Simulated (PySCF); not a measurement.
# NdNH6: results and run times by method

NdNH6 has 8 atoms, and is taken here as neutral and with spin multiplicity 1. A run at the B3LYP level (77 basis functions) needed 3.5 s in PySCF, on 2 threads of an Arm Neoverse V1, building on an earlier run.

Neighbour distances: Nd–N 2.59 Å, Nd–H 2.09 Å, N–H 1.02 Å. Single points with forces, computed with PySCF 2.14.0. Settings: Nd lcecp-1-SVP with ECP49, H def2-SVP, N def2-SVP (77 functions); density fitting; 3 f electrons in the core, outside the multiplicity; started from an earlier run. Each one ran with 2 threads of an Arm Neoverse V1.
- TPSS: 5.9 s; energy −92.21039 hartree, HOMO–LUMO gap 3.82 eV, dipole 6.04 D
- B3LYP: 3.5 s; energy −92.21264 hartree, HOMO–LUMO gap 5.02 eV, dipole 6.05 D

No cost ratio is given, because of a start from an earlier run.

The B3LYP run was launched with `OMP_NUM_THREADS=2 python run.py`.

Each time is the wall time of a single run on a host shared with other jobs, which makes it rough. Results belong to these settings; their convergence is not shown here.
